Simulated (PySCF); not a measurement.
# Timings for C2H8EuO2: BLYP, B3LYP and more

C2H8EuO2 has 13 atoms, and is taken here with a charge of +3 and with spin multiplicity 1. A run at the B3LYP level (129 basis functions) finished in 9.2 s in PySCF, on 2 threads of an Arm Neoverse V1, building on an earlier run. Every run below took under ten seconds.

Neighbour distances include: Eu–O 2.20 Å, Eu–C 3.41 Å, C–O 1.56 Å, O–H 1.00 Å. Single points with forces, run with PySCF 2.14.0. Settings: Eu lcecp-1-SVP with ECP52, O def2-SVP, H def2-SVP, C def2-SVP (129 functions); density fitting; 6 f electrons in the core, outside the multiplicity; started from an earlier run. Each run used 2 threads of an Arm Neoverse V1.

| Method | Energy (hartree) | HOMO–LUMO gap (eV) | Wall time |
| --- | --- | --- | --- |
| BLYP | −265.35569 | 3.49 | 9.7 s |
| revPBE | −265.42673 | 3.57 | 9.8 s |
| B3LYP | −265.47429 | 5.37 | 9.2 s |
| PBE0 | −265.18908 | 5.92 | 9.2 s |

No ratio to BLYP is drawn for B3LYP or PBE0, because of a start from an earlier run.

The B3LYP run was launched with `OMP_NUM_THREADS=2 python run.py`.

Times are wall-clock times, each measured once on a shared host, where other jobs can slow it. The results hold for the settings shown, and need not be converged.
